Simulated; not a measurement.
Al46B2O72: results and run times by method

The system is a supercell of composition Al46B2O72. A run at the HSE06 level (120 atoms, 1×1×1 shifted k mesh) finished in 73 s, on one NVIDIA H100 GPU and 2 threads of an AMD EPYC 7R13 (Zen 3). Every run below took under five minutes.

Cell: 120 atoms, edges of 9.548, 9.548 and 13.014 Å, angles of 90°, 90° and 120°, 8.56 Å³ per atom. Single points with forces, populations and analysis of states, computed with an electronic-structure code. Settings: a 1×1×1 shifted k mesh; no spin polarisation; symmetry off.

Method  Basis        Gap (eV)  Largest force (eV/Å)  Wall time  Hardware
PBE     PAW, 420 eV  5.08      0.079                 3.1 s      1 × NVIDIA H100 + 4 threads, AMD EPYC 7R13 (Zen 3)
r²SCAN  PAW, 500 eV  5.92      0.317                 5.9 s      1 × NVIDIA H100 + 4 threads, AMD EPYC 7R13 (Zen 3)
HSE06   PAW, 420 eV  7.01      0.385                 73 s       1 × NVIDIA H100 + 2 threads, AMD EPYC 7R13 (Zen 3)

No ratio to PBE is drawn for r²SCAN or HSE06, since the runs differ in hardware or settings. The gap is 1.93 eV wider with HSE06 than with PBE.

The HSE06 run was launched with:
    dft run in.yaml --threads 2 --pin off --max-ram 30400MiB --runs-dir r --events-out ev --progress --plain --backend cuda --devices 0, --max-vram 18GiB

Each time is the wall time of a single run on a host shared with other jobs, which makes it rough. Other jobs may have used the GPU too. The program was a development build of December 2026, and later builds may differ in speed. Gaps lie between the cell's highest filled and lowest empty level on the k mesh. The 1×1×1 mesh is coarse, and a denser one would cost more. The results hold for the settings shown, and need not be converged.
